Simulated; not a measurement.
How long does r²SCAN take for Si2PH3?

Si2PH3 (SMILES [Si]=[SiH]P) has 6 atoms, and is taken here as neutral and with spin multiplicity 3, which need not be its ground state. A run at the r²SCAN-D4/def2-SVP level (69 basis functions) took 7.2 s, on 1 thread of an Intel Xeon at 2.5 GHz (Skylake/Cascade Lake). Every run below took under ten seconds.

Neighbour distances: Si–P 2.27 Å, Si–Si 2.21 Å, P–H 1.38 Å, Si–H 1.49 Å. Single points, run with an electronic-structure code. Settings: unrestricted. Each one ran with 1 thread of an Intel Xeon at 2.5 GHz (Skylake/Cascade Lake).

Method     Basis                    Energy (hartree)  Wall time  Notes
r²SCAN-D4  def2-SVP (69 functions)  −921.65578        7.2 s      no search from other starts
HF         STO-3G (30 functions)    −909.71669        3.3 s

No cost ratio is given, since the runs differ in settings. A busy host probably lengthened the run of HF/STO-3G.

The r²SCAN-D4/def2-SVP run was launched with:
    dft run input.yaml --threads 1 --pin off --max-ram 2610MiB --events-out events.jsonl --progress --plain --runs-dir runs

Times are wall-clock times, each measured once on a shared host, where other jobs can slow it. The program was a development build of December 2026, and later builds may differ in speed. Unless noted, its times include a search for a lower state from other starts. The results hold for the settings shown, and need not be converged.
